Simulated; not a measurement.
# The cost of calculations on Zr4NiCu

The system is a crystal of composition Zr4NiCu. A relaxation of cell and atoms at the r²SCAN level (6 atoms, 10×10×10 k mesh) needed 28 min, on 1 thread of an Arm Neoverse N1.

Starting cell: 6 atoms, space group I422, edges of 5.338 Å, angles of 103.8°, 103.8° and 121.6°, 18.85 Å³ per atom. Relaxation of cell and atoms, run with an electronic-structure code. Settings: plane waves to 500 eV with PAW; a 10×10×10 k mesh; no spin polarisation. r²SCAN took 28 min on 1 thread of an Arm Neoverse N1. Result: relaxed volume 18.64 Å³/atom, no gap.

Another cell: 6 atoms, space group I422, edges of 5.208, 5.338 and 5.338 Å, angles of 76.2°, 60.8° and 60.8°, 18.85 Å³ per atom. Single point with forces, stress, Bader charges and fields on a grid, computed with an electronic-structure code. Settings: plane waves to 420 eV with PAW; an 8×8×8 k mesh; no spin polarisation. PBE took 50 s on 2 threads of an Intel Xeon at 2.7 GHz. Result: no gap, pressure −0.3 GPa, largest force 0.058 eV/Å.

The r²SCAN run was launched with `dft run input.yaml --threads 1 --pin off --max-ram 2560MiB --backend cpu --events-out ev --progress --plain --runs-dir out`.

Times are wall-clock times, each measured once on a host shared with other jobs, which makes it rough. The times of the program are those of a development build of December 2026. Results belong to these settings; their convergence is not shown here.
